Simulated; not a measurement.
# LaPtGe at 3 levels of theory: results, times and hardware

The system is a crystal of composition LaPtGe. A relaxation of cell and atoms at the r²SCAN level (6 atoms, 12×12×12 k mesh) needed 22 min, on 4 threads of an Intel Xeon at 2.5 GHz (Skylake/Cascade Lake).

Starting cell: 6 atoms, space group I4_1md, edges of 8.160 Å, angles of 149.4°, 149.4° and 43.8°, 23.36 Å³ per atom. Relaxations of cell and atoms, computed with an electronic-structure code. Settings: a 12×12×12 k mesh; no spin polarisation. Each one ran with 4 threads of an Intel Xeon at 2.5 GHz (Skylake/Cascade Lake).

| Method | Basis | Relaxed volume (Å³/atom) | Gap (eV) | Wall time | Notes |
| --- | --- | --- | --- | --- | --- |
| LDA | PAW, 420 eV | 21.91 | none | 13 min |  |
| PBE-D3(BJ) | PAW, 420 eV | 22.58 | none | 11 min |  |
| r²SCAN | PAW, 500 eV | 23.06 | none | 22 min | also fields on a grid |

No ratio to PBE-D3(BJ) is drawn for r²SCAN, since the runs differ in settings.

The r²SCAN run was launched with `dft run input.yaml --threads 4 --pin off --max-ram 10240MiB --backend cpu --events-out ev --progress --plain --runs-dir out`.

Each time is the wall time of a single run on a shared host, where other jobs can slow it. The program was a development build of December 2026, and later builds may differ in speed. The results hold for the settings shown, and need not be converged.
